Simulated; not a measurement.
# What HF and r²SCAN cost for InBH3O

InBH3O has 6 atoms, and is taken here with a charge of +1 and with spin multiplicity 1. A run at the r²SCAN-D4/def2-SVP level (69 basis functions) finished in 4.2 s, on 1 thread of an AMD EPYC (Zen 3). Every run below took under ten seconds.

Neighbour distances: B–O 1.42 Å, O–H 0.97 to 0.98 Å, B–H 1.19 Å. No bond of normal length joins BH3O and In, which come within 2.83 Å. Single points, computed with an electronic-structure code. Hardware for each run: 1 thread of an AMD EPYC (Zen 3).

| Method | Basis | Energy (hartree) | Wall time | Notes |
| --- | --- | --- | --- | --- |
| r²SCAN-D4 | def2-SVP (69 functions) | −291.64622 | 4.2 s | no search from other starts; core potential |
| HF | STO-3G (40 functions) | −5782.59750 | 1.4 s |  |

No ratio is drawn from the two times, since the runs differ in settings.

The r²SCAN-D4/def2-SVP run was launched with `dft run input.yaml --threads 1 --pin off --max-ram 2610MiB --events-out events.jsonl --progress --plain --runs-dir runs`.

Times are wall-clock times, each measured once on a host shared with other jobs, which makes it rough. The program was a development build of December 2026, and later builds may differ in speed. Unless noted, its times include a search for a lower state from other starts. The results hold for the settings shown, and need not be converged.
